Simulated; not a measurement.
Timings for CH2ClFN2OSi: LDA, CCSD(T) and more

CH2ClFN2OSi has 9 atoms, and is taken here as neutral and with spin multiplicity 1. A run at the CCSD(T)/def2-TZVPP level (267 basis functions) finished in 6.0 min, on 4 threads of an Arm Neoverse V1. Every run below took under ten minutes.

Neighbour distances include: Si–Cl 2.02 Å, Si–F 1.57 Å, Si–N 1.73 to 1.75 Å, Si–C 2.06 Å. Single points, computed with an electronic-structure code. Hardware for each run: 4 threads of an Arm Neoverse V1.

Method      Basis                       Energy (hartree)  Correlation energy (hartree)  HOMO–LUMO gap (eV)  Dipole (D)  Wall time  Notes
LDA         def2-TZVPP (267 functions)  −1068.88131       –                             5.36                –           1.8 s
BLYP-D4     def2-TZVPP (267 functions)  −1073.84706       –                             5.39                –           2.9 s
B97M-V      def2-TZVPP (267 functions)  −1073.62862       –                             6.19                –           10 s
r²SCAN-D4   def2-TZVPP (267 functions)  −1073.68904       –                             6.04                2.61        6.5 s      also forces
HSE06-D4    def2-TZVPP (267 functions)  −1073.26021       –                             7.03                –           5.0 s
PBE0-D4     def2-TZVPP (267 functions)  −1073.28888       –                             7.81                –           4.5 s
r²SCAN0-D4  def2-TZVPP (267 functions)  −1073.63542       –                             8.24                –           8.0 s
B2PLYP      def2-TZVPP (267 functions)  −1073.43355       –                             –                   –           8.0 s      15 frozen orbitals
MP2         def2-QZVPP (485 functions)  −1072.46351       −1.43721                      –                   –           28 s       15 frozen orbitals
RPA@PBE     def2-TZVPP (267 functions)  −1072.93619       −2.03430                      –                   –           7.0 s      15 frozen orbitals
CCSD(T)     def2-TZVPP (267 functions)  −1072.39262       −1.40336                      –                   –           6.0 min    15 frozen orbitals

At the same numerical settings on the same kind of machine, B2PLYP/def2-TZVPP took about 4.6 times as long as LDA/def2-TZVPP, RPA@PBE/def2-TZVPP about 4.0 times and CCSD(T)/def2-TZVPP about 200 times. No ratio to LDA/def2-TZVPP is drawn for r²SCAN-D4/def2-TZVPP or MP2/def2-QZVPP, since the runs differ in settings.

The CCSD(T)/def2-TZVPP run was launched with:
    dft run in.yaml --threads 4 --pin off --events-out ev --progress --plain --max-ram 10444MiB

Each time is the wall time of a single run on a host shared with other jobs, which makes it rough. The program was a development build of December 2026, and later builds may differ in speed. Unless noted, its times include a search for a lower state from other starts. Results belong to these settings; their convergence is not shown here.
